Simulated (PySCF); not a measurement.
# C4H12OSi2: results and run times by method

C4H12OSi2 (SMILES [SiH3]O[SiH]1CCCC1) has 19 atoms, and is taken here as neutral and with spin multiplicity 1. An NMR calculation at the PBE0/pcSseg-1 level (193 basis functions) finished in 46 s in PySCF, on 1 thread of an Arm Neoverse N1.

Neighbour distances include: Si–O 1.65 to 1.67 Å, Si–C 1.89 Å, C–C 1.53 to 1.54 Å, Si–H 1.49 to 1.50 Å. NMR calculations, run with PySCF 2.14.0 (with in-house routines). Settings: pcSseg-1 (193 functions); density fitting. Each run used 1 thread of an Arm Neoverse N1.

| Method | Mean C shielding (ppm) | Mean H shielding (ppm) | HOMO–LUMO gap (eV) | Wall time | Notes |
| --- | --- | --- | --- | --- | --- |
| KT2 | 159.7 | 28.65 | 5.88 | 60 s |  |
| PBE0 | 162.5 | 28.85 | 8.18 | 46 s | also field gradients |

No ratio is drawn from the two times, since the runs differ in settings.

Each time is the wall time of a single run on a shared host, where other jobs can slow it. Results belong to these settings; their convergence is not shown here.
